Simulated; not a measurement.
CAlO at 12 levels of theory: results, times and hardware

CAlO has 3 atoms, and is taken here as neutral and with spin multiplicity 4, which need not be its ground state. A run at the CCSD(T)/def2-QZVPP level (184 basis functions) finished in 39 s, on 4 threads of an Intel Xeon at 2.6 GHz.

Neighbour distances: Al–O 1.82 Å, C–O 1.18 Å. Single points, run with an electronic-structure code. Settings: unrestricted.

Method    Basis                       Energy (hartree)  Correlation energy (hartree)  Wall time  Hardware                                            Notes
PBE       cc-pVDZ (46 functions)      −355.32401        –                             2.6 s      1 thread, Arm Neoverse V2
revPBE    cc-pVDZ (46 functions)      −355.50507        –                             2.6 s      1 thread, Arm Neoverse V2
r²SCAN    cc-pVDZ (46 functions)      −355.50447        –                             7.0 s      1 thread, Arm Neoverse V2
HF        cc-pVDZ (46 functions)      −354.51919        –                             0.93 s     1 thread, Arm Neoverse V2
B3LYP     cc-pVDZ (46 functions)      −355.59288        –                             1.7 s      1 thread, Arm Neoverse V2
PBE0      cc-pVDZ (46 functions)      −355.33823        –                             1.6 s      1 thread, Arm Neoverse V2
ωB97M-V   cc-pVDZ (46 functions)      −355.51824        –                             8.0 s      1 thread, Arm Neoverse V2
B2PLYP    cc-pVDZ (46 functions)      −355.35654        –                             5.5 s      1 thread, Arm Neoverse V2                           7 frozen orbitals
MP2       cc-pVDZ (46 functions)      −354.83413        −0.31494                      1.6 s      1 thread, Arm Neoverse V2                           no frozen orbitals
RPA@PBE   cc-pVDZ (46 functions)      −354.99578        −0.51954                      3.8 s      1 thread, Arm Neoverse V2                           7 frozen orbitals
CCSD(T)   cc-pVDZ (46 functions)      −354.85417        −0.33498                      7.5 s      1 thread, Arm Neoverse V2                           7 frozen orbitals
CCSD(T)   cc-pVTZ (94 functions)      −354.97182        −0.41268                      6.5 s      1 × NVIDIA H100 + 2 threads, AMD EPYC 7R13 (Zen 3)  7 frozen orbitals
CCSD(T)   def2-QZVPP (184 functions)  −355.01025        −0.43761                      39 s       4 threads, Intel Xeon at 2.6 GHz                    7 frozen orbitals
CCSDT(Q)  cc-pVDZ (46 functions)      −354.85672        −0.33752                      39 s       1 thread, Arm Neoverse V2                           7 frozen orbitals

No ratio to PBE/cc-pVDZ is drawn for the higher levels, because of different hardware or settings or searches for a lower state. CCSDT(Q)/cc-pVDZ lies 2.55 millihartree below CCSD(T)/cc-pVDZ. The T1 diagnostic reaches 0.053, so coupled cluster is less dependable here than usual.

The CCSD(T)/def2-QZVPP run was launched with:
    dft run in.yaml --threads 4 --pin off --events-out ev --progress --plain --max-ram 9574MiB

Each time is the wall time of a single run on a shared host, where other jobs can slow it. Other jobs may have used the GPU too. The program was a development build of December 2026, and later builds may differ in speed. Unless noted, its times include a search for a lower state from other starts. Results belong to these settings; their convergence is not shown here.
